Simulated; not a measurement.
# How long does MP2 take for C7H21FP2Pd?

C7H21FP2Pd has 32 atoms, and is taken here as neutral and with spin multiplicity 3, which need not be its ground state. A run at the MP2/def2-SVP level (284 basis functions) finished in 30 s, on 6 threads of an Intel Xeon at 2.7 GHz, building on an earlier run. Every run below took under a minute.

Neighbour distances include: Pd–P 2.35 Å, Pd–F 2.12 Å, Pd–C 2.20 Å, C–P 1.84 to 1.85 Å. Single points, run with an electronic-structure code. Settings: unrestricted; no search from other starts. Each one ran with 6 threads of an Intel Xeon at 2.7 GHz.

| Method | Basis | Energy (hartree) | Correlation energy (hartree) | Wall time | Notes |
| --- | --- | --- | --- | --- | --- |
| PBE-D4 | def2-SVP (284 functions) | −1188.58084 | – | 7.5 s | core potential; started from an earlier run |
| revPBE-D4 | def2-SVP (284 functions) | −1189.24972 | – | 8.5 s | core potential; started from an earlier run |
| B97M-V | def2-SVP (284 functions) | −1189.12015 | – | 28 s | core potential; started from an earlier run |
| r²SCAN-D4 | def2-SVP (284 functions) | −1189.13931 | – | 13 s | core potential; started from an earlier run |
| HF | STO-3G (106 functions) | −5935.31639 | – | 7.5 s |  |
| PBE0-D4 | def2-SVP (284 functions) | −1188.66342 | – | 14 s | core potential; started from an earlier run |
| MP2 | def2-SVP (284 functions) | −1186.58648 | −1.86558 | 30 s | 18 frozen orbitals; core potential; started from an earlier run |

No ratio to PBE-D4/def2-SVP is drawn for the higher levels, because of a start from an earlier run.

The MP2/def2-SVP run was launched with `dft run in.yaml --threads 6 --pin off --events-out ev --progress --plain --max-ram 7833MiB`.

Times are wall-clock times, each measured once on a host shared with other jobs, which makes it rough. The program was a development build of December 2026, and later builds may differ in speed. Results belong to these settings; their convergence is not shown here.
